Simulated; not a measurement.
# How long does MP2 take for AlBOCl?

AlBOCl (SMILES O=[B][Al][Cl]) has 4 atoms, and is taken here as neutral and with spin multiplicity 2. A run at the MP2/def2-TZVPP level (146 basis functions) finished in 10 s, on 1 thread of an Intel Xeon at 2.5 GHz (Skylake/Cascade Lake). Every run below took under a minute.

Neighbour distances: Al–Cl 2.12 Å, Al–B 2.13 Å, B–O 1.21 Å. Single points, run with an electronic-structure code. Settings: unrestricted. Each run used 1 thread of an Intel Xeon at 2.5 GHz (Skylake/Cascade Lake).
- PBE0 (def2-TZVPD, 166 functions; also forces): 20 s; energy −802.45938 hartree, dipole 3.07 D
- MP2 (def2-TZVPP, 146 functions; 12 frozen orbitals): 10 s; energy −801.67180 hartree, correlation energy −0.55186 hartree
- CCSD(T) (def2-SVP, 64 functions; 12 frozen orbitals): 10 s; energy −801.22143 hartree, correlation energy −0.46294 hartree

No ratio to PBE0/def2-TZVPD is drawn for MP2/def2-TZVPP or CCSD(T)/def2-SVP, since the runs differ in settings.

Another geometry was used too. Neighbour distances: Al–Cl 2.03 Å, Al–B 2.13 Å, B–O 1.19 Å. Single point, run with an electronic-structure code. Settings: def2-SVP (64 functions); unrestricted; no search from other starts. r²SCAN-D4 took 7.8 s on 1 thread of an Intel Xeon at 2.5 GHz (Skylake/Cascade Lake). Result: energy −802.37185 hartree.

A busy host probably lengthened the run of r²SCAN-D4.

The MP2/def2-TZVPP run was launched with `dft run input.yaml --threads 1 --pin off --max-ram 2610MiB --events-out events.jsonl --progress --plain --runs-dir runs`.

Each time is the wall time of a single run on a host shared with other jobs, which makes it rough. The program was a development build of December 2026, and later builds may differ in speed. Unless noted, its times include a search for a lower state from other starts. The results hold for the settings shown, and need not be converged.
